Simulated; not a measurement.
# The cost of calculations on W2C3

The system is a crystal of composition W2C3. A run at the r²SCAN level (5 atoms, 8×8×10 k mesh) took 43 s, on 1 thread of an Intel Xeon Platinum 8259CL (Cascade Lake). Every run below took under five minutes.

Cell: 5 atoms, space group Cmmm, edges of 4.234, 4.234 and 2.994 Å, angles of 90°, 90° and 95.4°, 10.69 Å³ per atom. Single points with forces and stress, run with an electronic-structure code. Settings: an 8×8×10 k mesh; no spin polarisation. Each run used 1 thread of an Intel Xeon Platinum 8259CL (Cascade Lake).
- PBE (plane waves to 420 eV with PAW; also bands on a path, DOS, Bader charges, populations and fields on a grid): 2.6 min; no gap, pressure 0.0 GPa, largest force 0.008 eV/Å
- r²SCAN (plane waves to 500 eV with PAW): 43 s; no gap, pressure −3.4 GPa, largest force 0.064 eV/Å

No cost ratio is given, since the runs differ in settings.

The r²SCAN run was launched with `dft run input.yaml --threads 1 --pin off --max-ram 2560MiB --backend cpu --events-out ev --progress --plain --runs-dir out`.

Each time is the wall time of a single run on a shared host, where other jobs can slow it. The times of the program are those of a development build of December 2026. Results belong to these settings; their convergence is not shown here.
